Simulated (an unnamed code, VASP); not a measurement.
# The cost of calculations on B32As32H

The system is a supercell of composition B32As32H. A run at the HSE06 level (65 atoms, 1×1×1 shifted k mesh) took 50 s in the unnamed code, on one NVIDIA H100 GPU and 4 threads of an AMD EPYC 7R13 (Zen 3).

Cell: 65 atoms, edges of 9.536 Å, angles of 90°, 13.34 Å³ per atom. Single points with forces, populations and analysis of states, computed with the unnamed code. Settings: a 1×1×1 shifted k mesh; spin-polarised; symmetry off. Hardware for each run: one NVIDIA H100 GPU and 4 threads of an AMD EPYC 7R13 (Zen 3).

| Method | Basis | Gap (eV) | Largest force (eV/Å) | Net moment (μB) | Wall time |
| --- | --- | --- | --- | --- | --- |
| r²SCAN | PAW, 500 eV | 1.09 | 0.087 | 1.00 | 9.7 s |
| HSE06 | PAW, 420 eV | – | 0.096 | – | 50 s |

No cost ratio is given, since the runs differ in settings. At one k point in this cell, the results of HSE06 may be off.

Cell: 65 atoms, edges of 9.536 Å, angles of 90°, 13.34 Å³ per atom. Its atoms' positions may differ from those above. Single point with forces, stress, populations and fields on a grid, computed with VASP 6.6.1. Settings: plane waves to 420 eV with PAW (As, B, H); a 1×1×1 shifted k mesh; spin-polarised; symmetry off; PBEsol. Result: pressure 2.2 GPa, largest force 0.239 eV/Å, net moment 0.71 μB.

The HSE06 run was launched with `dft run in.yaml --threads 4 --pin off --max-ram 42750MiB --runs-dir r --events-out ev --progress --plain --backend cuda --devices 0, --max-vram 37GiB`.

Each time is the wall time of a single run on a shared host, where other jobs can slow it. Other jobs may have used the GPU too. The times of the unnamed code are those of a development build of December 2026. With spin, its times can include a search for a lower state. Gaps lie between the cell's highest filled and lowest empty level on the k mesh. Results belong to these settings; their convergence is not shown here.
